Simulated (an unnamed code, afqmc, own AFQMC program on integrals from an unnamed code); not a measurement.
# The cost of calculations on Al2H2

Al2H2 has 4 atoms, and is taken here as neutral and with spin multiplicity 1. A run at the CCSDTQ/cc-pVDZ level (46 basis functions) finished in 3.7 s in the unnamed code, on one NVIDIA H100 GPU and 2 threads of an AMD EPYC 7R13 (Zen 3).

Neighbour distances: Al–Al 2.63 Å, Al–H 1.62 Å. The geometry need not be a minimum. Single points, computed with the unnamed code.

| Method | Basis | Energy (hartree) | Correlation energy (hartree) | Wall time | Hardware | Notes |
| --- | --- | --- | --- | --- | --- | --- |
| LDA | cc-pVDZ (46 functions) | −483.83767 | – | 0.85 s | 1 thread, AMD EPYC 7R13 (Zen 3) | unrestricted |
| PBE | cc-pVDZ (46 functions) | −485.69436 | – | 2.1 s | 1 thread, AMD EPYC 7R13 (Zen 3) | unrestricted |
| r²SCAN | cc-pVDZ (46 functions) | −485.90946 | – | 9.0 s | 1 thread, AMD EPYC 7R13 (Zen 3) | unrestricted |
| HF | cc-pVDZ (46 functions) | −484.92971 | – | 0.98 s | 1 thread, AMD EPYC 7R13 (Zen 3) | unrestricted |
| B3LYP | cc-pVDZ (46 functions) | −486.01869 | – | 1.9 s | 1 thread, AMD EPYC 7R13 (Zen 3) | unrestricted |
| PBE0 | cc-pVDZ (46 functions) | −485.74020 | – | 5.0 s | 1 thread, AMD EPYC 7R13 (Zen 3) | unrestricted |
| ωB97M-V | cc-pVDZ (46 functions) | −485.93009 | – | 6.0 s | 1 thread, AMD EPYC 7R13 (Zen 3) | unrestricted |
| B2PLYP | cc-pVDZ (46 functions) | −485.72532 | – | 4.5 s | 1 thread, AMD EPYC 7R13 (Zen 3) | 10 frozen orbitals; unrestricted |
| MP2 | 6-31G (30 functions) | −484.92715 | −0.06758 | 0.27 s | 1 thread, Arm Neoverse V2 | 10 frozen orbitals; also forces |
| RPA@PBE | cc-pVDZ (46 functions) | −485.16931 | −0.27114 | 4.4 s | 1 thread, AMD EPYC 7R13 (Zen 3) | 10 frozen orbitals; unrestricted |
| FIC-NEVPT4(SD)(2,6) | 6-31G (30 functions) | −484.95865 | – | 1.9 s | 1 thread, Arm Neoverse V1 | frozen core; density fitting |
| CCSD(T) | cc-pVDZ (46 functions) | −485.07542 | −0.14571 | 3.9 s | 1 thread, AMD EPYC 7R13 (Zen 3) | 10 frozen orbitals; unrestricted |
| CCSDT | STO-3G (20 functions) | −479.12468 | −0.10230 | 13 s | 1 thread, Arm Neoverse V2 | no frozen orbitals; unrestricted; also forces |
| CCSDT(Q) | cc-pVDZ (46 functions) | −485.07914 | −0.16328 | 2.5 s | 1 thread, AMD EPYC 7R13 (Zen 3) | 10 frozen orbitals |
| CCSDTQ | cc-pVDZ (46 functions) | −485.07920 | −0.16333 | 3.7 s | 1 × NVIDIA H100 + 2 threads, AMD EPYC 7R13 (Zen 3) | 10 frozen orbitals |
| full CI | 6-31G (30 functions) | −484.96275 | – | 38 s | 1 thread, Arm Neoverse V1 | 10 frozen orbitals |

No ratio to PBE/cc-pVDZ is drawn for the higher levels, because of different hardware or settings or searches for a lower state. ⟨S²⟩ of the unrestricted determinant reaches 0.73, against 0.00 for a pure spin state. The T1 diagnostic reaches 0.097, so coupled cluster is less dependable here than usual.

Another geometry was used too. Neighbour distances: Al–Al 2.30 Å, Al–H 1.57 Å. Single point, run with afqmc (an in-house AFQMC program). Settings: cc-pVDZ (46 functions); 8 correlated electrons; integrals made beforehand; AFQMC/HF (phaseless, with the HF trial state; statistical error 0.82 millihartree). Result: energy −485.03860 hartree.

The geometry is the same as just above. Single points, computed with the unnamed code.

| Method | Basis | Energy (hartree) | Correlation energy (hartree) | Wall time | Hardware | Notes |
| --- | --- | --- | --- | --- | --- | --- |
| PBE | cc-pVDZ (46 functions) | −485.67688 | – | 5.0 s | 1 thread, Arm Neoverse V1 | unrestricted |
| CCSD(T) | def2-TZVPP (112 functions) | −485.07091 | −0.18115 | 2.4 s | 1 × NVIDIA H100 + 1 thread, AMD EPYC 7R13 (Zen 3) | 10 frozen orbitals |

No ratio is drawn from the two times, since the runs differ in hardware and settings. ⟨S²⟩ of the unrestricted determinant reaches 1.01, against 0.00 for a pure spin state.

The CCSDTQ/cc-pVDZ run was launched with `dft run in.yaml --threads 2 --pin off --events-out ev --progress --plain --max-ram 16896MiB --backend cuda --devices 0, --max-vram 18GiB`.

Times are wall-clock times, each measured once on a shared host, where other jobs can slow it. Other jobs may have used the GPU too. The times of the unnamed code are those of a development build of December 2026. Unless noted, its times include a search for a lower state from other starts. Results belong to these settings; their convergence is not shown here.
